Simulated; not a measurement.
# How long does r²SCAN take for AlGeNH6?

AlGeNH6 (SMILES [AlH2][NH][GeH3]) has 9 atoms, and is taken here as neutral and with spin multiplicity 1. A run at the r²SCAN-D4/def2-SVP level (94 basis functions) finished in 6.3 s, on 1 thread of an AMD EPYC (Zen 3). Every run below took under ten seconds.

Neighbour distances include: Ge–N 1.84 Å, Al–N 1.79 Å, Ge–H 1.49 to 1.50 Å, Al–H 1.54 Å. Single points, computed with an electronic-structure code. Each run used 1 thread of an AMD EPYC (Zen 3).

| Method | Basis | Energy (hartree) | HOMO–LUMO gap (eV) | Wall time | Notes |
| --- | --- | --- | --- | --- | --- |
| r²SCAN-D4 | def2-SVP (94 functions) | −2377.34382 | 3.98 | 6.3 s | no search from other starts |
| HF | STO-3G (38 functions) | −2348.03600 | – | 0.82 s |  |

No ratio is drawn from the two times, since the runs differ in settings.

The r²SCAN-D4/def2-SVP run was launched with `dft run input.yaml --threads 1 --pin off --max-ram 2610MiB --events-out events.jsonl --progress --plain --runs-dir runs`.

Times are wall-clock times, each measured once on a shared host, where other jobs can slow it. The program was a development build of December 2026, and later builds may differ in speed. Unless noted, its times include a search for a lower state from other starts. Results belong to these settings; their convergence is not shown here.
